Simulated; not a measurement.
# Al2AsN: results and run times by method

The system is a crystal of composition Al2AsN. A run at the HSE06 level (8 atoms, 4×4×4 k mesh) finished in 79 s, on one NVIDIA H100 GPU and 2 threads of an AMD EPYC 7R13 (Zen 3). Every run below took under five minutes.

Cell: 8 atoms, space group I-42d, edges of 6.030 Å, angles of 130.6°, 130.6° and 72.4°, 15.44 Å³ per atom. Single points with forces, stress and bands on a path, computed with an electronic-structure code. Settings: no spin polarisation.
- PBE (plane waves to 420 eV with PAW; 8×8×8 mesh): 13 s on 2 threads of an AMD EPYC 7R13 (Zen 3); gap 1.14 eV, pressure 2.6 GPa, largest force 0.134 eV/Å
- r²SCAN (plane waves to 500 eV with PAW; 8×8×8 mesh): 17 s on 2 threads of an AMD EPYC 7R13 (Zen 3); gap 1.55 eV, pressure 0.0 GPa, largest force 0.001 eV/Å
- HSE06 (plane waves to 420 eV with PAW; 4×4×4 mesh): 79 s on one NVIDIA H100 GPU and 2 threads of an AMD EPYC 7R13 (Zen 3); gap 1.84 eV, pressure −0.4 GPa, largest force 0.110 eV/Å
- PBE0 (plane waves to 420 eV with PAW; 4×4×4 mesh): 1.7 min on one NVIDIA H100 GPU and 2 threads of an AMD EPYC 7R13 (Zen 3); gap 2.52 eV, pressure −0.4 GPa, largest force 0.100 eV/Å

No ratio to PBE is drawn for r²SCAN, HSE06 or PBE0, since the runs differ in hardware or settings.

Starting cell: 8 atoms, space group I-42d, edges of 6.065 Å, angles of 130.4°, 130.4° and 72.7°, 15.78 Å³ per atom. Relaxation of cell and atoms, computed with an electronic-structure code. Further output: fields on a grid. Settings: plane waves to 500 eV with PAW; a 6×6×6 k mesh; no spin polarisation. r²SCAN took 35 s on 2 threads of an AMD EPYC 7R13 (Zen 3). Result: relaxed volume 15.44 Å³/atom, gap 1.55 eV.

The r²SCAN (relaxation) run was launched with `dft run input.yaml --threads 2 --pin off --max-ram 20275MiB --backend cpu --events-out ev --progress --plain --runs-dir out`.

Each time is the wall time of a single run on a shared host, where other jobs can slow it. Other jobs may have used the GPU too. The times of the program are those of a development build of December 2026. Gaps are read on the k mesh, which can miss the band edges. The results hold for the settings shown, and need not be converged.
